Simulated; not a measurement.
# What PBEsol and r²SCAN cost for PbIBr

The system is a crystal of composition PbIBr. A relaxation of cell and atoms at the r²SCAN+rVV10 level (6 atoms, 6×6×6 k mesh) needed 4.4 min, on 2 threads of an Intel Xeon Platinum 8259CL (Cascade Lake). Every run below took under five minutes.

Starting cell: 6 atoms, space group R-3m, edges of 13.791 Å, angles of 18.7°, 39.09 Å³ per atom. Relaxation of cell and atoms, computed with an electronic-structure code. Settings: plane waves to 500 eV with PAW; a 6×6×6 k mesh; no spin polarisation. r²SCAN+rVV10 took 4.4 min on 2 threads of an Intel Xeon Platinum 8259CL (Cascade Lake). Result: relaxed volume 38.73 Å³/atom, gap 2.78 eV.

Starting cell: 6 atoms, space group P1, edges of 13.693, 13.782 and 13.773 Å, angles of 18.9°, 19° and 18.7°, 39.46 Å³ per atom. Relaxation of cell and atoms, computed with an electronic-structure code. Settings: plane waves to 420 eV with PAW; a 4×4×4 k mesh; no spin polarisation. PBEsol took 57 s on 2 threads of an Intel Xeon Platinum 8259CL (Cascade Lake). Result: relaxed volume 39.00 Å³/atom, gap 2.38 eV.

The r²SCAN+rVV10 run was launched with `dft run input.yaml --threads 2 --pin off --max-ram 2211MiB --backend cpu --events-out ev --progress --plain --runs-dir out`.

Times are wall-clock times, each measured once on a host shared with other jobs, which makes it rough. The times of the program are those of a development build of December 2026. Gaps are read on the k mesh, which can miss the band edges. The results hold for the settings shown, and need not be converged.
